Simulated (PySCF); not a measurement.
# The cost of calculations on B3N2H7Cl2

B3N2H7Cl2 (SMILES ClB(Cl)[BH-]1[NH2+][BH2-][NH2+]1) has 14 atoms, and is taken here as neutral and with spin multiplicity 1. An NMR calculation at the PBE0/pcSseg-1 level (168 basis functions) took 27 s in PySCF, on 1 thread of an Arm Neoverse V1. Every run below took under a minute.

Neighbour distances include: B–Cl 1.74 Å, B–N 1.59 Å, B–B 1.70 Å, N–H 1.01 Å. NMR calculations with field gradients, run with PySCF 2.14.0 (with in-house routines). Settings: pcSseg-1 (168 functions); density fitting. Each one ran with 1 thread of an Arm Neoverse V1.
- PW91: 29 s; mean H shielding 28.95 ppm, HOMO–LUMO gap 4.36 eV
- PBE0 (also fields on a grid): 27 s; mean H shielding 29.09 ppm, HOMO–LUMO gap 6.57 eV

No ratio is drawn from the two times, since the runs differ in settings.

Each time is the wall time of a single run on a shared host, where other jobs can slow it. Results belong to these settings; their convergence is not shown here.
